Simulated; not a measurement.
# Timings for GeNHOBr: HF and r²SCAN

GeNHOBr (SMILES [Br].[N][Ge][OH]) has 5 atoms, and is taken here as neutral and with spin multiplicity 2. A run at the r²SCAN-D4/def2-SVP level (97 basis functions) finished in 7.2 s, on 2 threads of an Arm Neoverse V1. Every run below took under ten seconds.

Neighbour distances: Ge–O 1.68 Å, Ge–N 1.64 Å, O–H 0.97 Å. No bond of normal length joins Br and GeNHO, which come within 2.32 Å. Single points, computed with an electronic-structure code. Settings: unrestricted. Each run used 2 threads of an Arm Neoverse V1.

| Method | Basis | Energy (hartree) | Wall time | Notes |
| --- | --- | --- | --- | --- |
| r²SCAN-D4 | def2-SVP (97 functions) | −4780.82896 | 7.2 s | no search from other starts |
| HF | STO-3G (47 functions) | −4724.43378 | 6.3 s |  |

No cost ratio is given, since the runs differ in settings. ⟨S²⟩ of the unrestricted determinant reaches 2.02, against 0.75 for a pure spin state.

The r²SCAN-D4/def2-SVP run was launched with `dft run input.yaml --threads 2 --pin off --max-ram 4350MiB --events-out events.jsonl --progress --plain --runs-dir runs`.

Times are wall-clock times, each measured once on a shared host, where other jobs can slow it. The program was a development build of December 2026, and later builds may differ in speed. Unless noted, its times include a search for a lower state from other starts. The results hold for the settings shown, and need not be converged.
